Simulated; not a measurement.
# GeHClF2: results and run times by method

GeHClF2 has 5 atoms, and is taken here as neutral and with spin multiplicity 1. A run at the RPA@PBE0/def2-QZVPP level (303 basis functions) finished in 18 s, on 2 threads of an AMD EPYC 7R43 (Zen 3).

Neighbour distances at the start: Ge–Cl 2.22 Å, Ge–F 1.68 Å, Ge–H 1.55 Å. Geometry optimisations, run with an electronic-structure code. Settings: def2-SVP (83 functions).

| Method | Energy (hartree) | Dipole (D) | Wall time | Hardware |
| --- | --- | --- | --- | --- |
| BLYP | −2737.06905 | 2.02 | 11 s | 1 thread, Arm Neoverse V1 |
| PBE | −2736.34452 | 2.02 | 2.2 s | 2 threads, AMD EPYC 9R45 (Zen 5) |
| HF | −2733.87258 | 2.47 | 13 s | 1 thread, Arm Neoverse V1 |
| B3LYP-D4 | −2737.09846 | 2.16 | 19 s | 1 thread, Arm Neoverse V1 |

No ratio to PBE is drawn for B3LYP-D4, since the runs differ in hardware.

Another geometry was used too. Neighbour distances: Ge–Cl 2.11 Å, Ge–F 1.71 Å, Ge–H 1.52 Å. Single point, computed with an electronic-structure code. Settings: def2-QZVPP (303 functions). RPA@PBE0 (16 frozen orbitals) took 18 s on 2 threads of an AMD EPYC 7R43 (Zen 3). Result: energy −2736.30860 hartree, correlation energy −1.72538 hartree.

The RPA@PBE0/def2-QZVPP run was launched with `dft run input.yaml --threads 2 --pin off --max-ram 5400MiB --backend cpu --events-out ev --progress --plain --runs-dir out`.

Each time is the wall time of a single run on a shared host, where other jobs can slow it. The program was a development build of December 2026, and later builds may differ in speed. Unless noted, its times include a search for a lower state from other starts. The results hold for the settings shown, and need not be converged.
